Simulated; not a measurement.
# What PBE and r²SCAN cost for MnSb

The system is a crystal of composition MnSb. A relaxation of cell and atoms at the r²SCAN level (2 atoms, 16×16×16 k mesh) needed 2.8 min, on 1 thread of an Intel Xeon 6975P-C (Granite Rapids). Every run below took under five minutes.

Starting cell: 2 atoms, space group Pm-3m, edges of 3.538 Å, angles of 90°, 22.15 Å³ per atom. Relaxations of cell and atoms, run with an electronic-structure code. Further output: populations. Settings: spin-polarised.

| Method | Basis | k mesh | Relaxed volume (Å³/atom) | Gap (eV) | Net moment (μB) | Wall time | Hardware |
| --- | --- | --- | --- | --- | --- | --- | --- |
| PBE | PAW, 420 eV | 6×6×6 | 18.73 | none | 3.01 | 16 s | 1 thread, Arm Neoverse V2 |
| r²SCAN | PAW, 500 eV | 16×16×16 | 21.21 | none | 3.95 | 2.8 min | 1 thread, Intel Xeon 6975P-C (Granite Rapids) |

No cost ratio is given, since the runs differ in hardware and settings.

The r²SCAN run was launched with `dft run input.yaml --threads 1 --pin off --max-ram 2560MiB --backend cpu --events-out ev --progress --plain --runs-dir out`.

Each time is the wall time of a single run on a host shared with other jobs, which makes it rough. The program was a development build of December 2026, and later builds may differ in speed. With spin, its times can include a search for a lower state. Some runs may not have reached the lowest state. Results belong to these settings; their convergence is not shown here.
